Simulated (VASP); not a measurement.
# Timings for AlN: revPBE and r²SCAN

The system is a periodic cell of composition AlN with a charge of +1 per cell. A run at the r²SCAN level (8 atoms, 4×6×4 shifted k mesh) took 13 min in VASP, with 1 MPI rank on an Intel Xeon 6975P-C (Granite Rapids).

Cell: 8 atoms, space group P1, edges of 5.267, 3.065 and 5.918 Å, angles of 75.2°, 62.8° and 91.7°, 10.12 Å³ per atom. Single points with forces, stress and populations, run with VASP 6.6.1. Settings: plane waves to 520 eV with PAW (Al, N); a 4×6×4 shifted k mesh; spin-polarised.
- revPBE: 6.3 min with 1 MPI rank on an AMD EPYC 7R43 (Zen 3); no gap, largest force 2.217 eV/Å, net moment 0.09 μB
- r²SCAN: 13 min with 1 MPI rank on an Intel Xeon 6975P-C (Granite Rapids); no gap, largest force 2.243 eV/Å, net moment 0.06 μB

No ratio is drawn from the two times, since the runs differ in hardware and settings. The forces show that the atoms are well away from equilibrium. The time of r²SCAN includes a first step with PBE, which took 1.9 min.

Each step of the r²SCAN run was launched with `mpirun -np 1 vasp_std > vasp.out`.

Each time is the wall time of a single run on a shared host, where other jobs can slow it. The results hold for the settings shown, and need not be converged.
